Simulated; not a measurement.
# CHF2SSi: results and run times by method

CHF2SSi (SMILES F[SiH](F)[C-]=S) has 6 atoms, and is taken here with a charge of −1 and with spin multiplicity 1. A run at the r²SCAN-D4/def2-SVPD level (125 basis functions) took 2.6 s, on 2 threads of an Arm Neoverse V2. Every run below took under ten seconds.

Neighbour distances: Si–F 1.64 Å, C–S 1.65 Å, Si–C 1.84 Å, Si–H 1.47 Å. Single points, run with an electronic-structure code. Each one ran with 2 threads of an Arm Neoverse V2.

| Method | Basis | Energy (hartree) | HOMO–LUMO gap (eV) | Wall time | Notes |
| --- | --- | --- | --- | --- | --- |
| r²SCAN-D4 | def2-SVPD (125 functions) | −925.63856 | 0.50 | 2.6 s | no search from other starts |
| HF | STO-3G (34 functions) | −912.60977 | – | 0.14 s |  |

No ratio is drawn from the two times, since the runs differ in settings. The highest filled level lies above zero in at least one run, where the extra charge is then held only by the finite basis.

The r²SCAN-D4/def2-SVPD run was launched with `dft run input.yaml --threads 2 --pin off --max-ram 4350MiB --events-out events.jsonl --progress --plain --runs-dir runs`.

Each time is the wall time of a single run on a shared host, where other jobs can slow it. The times of the program are those of a development build of December 2026. Unless noted, its times include a search for a lower state from other starts. The results hold for the settings shown, and need not be converged.
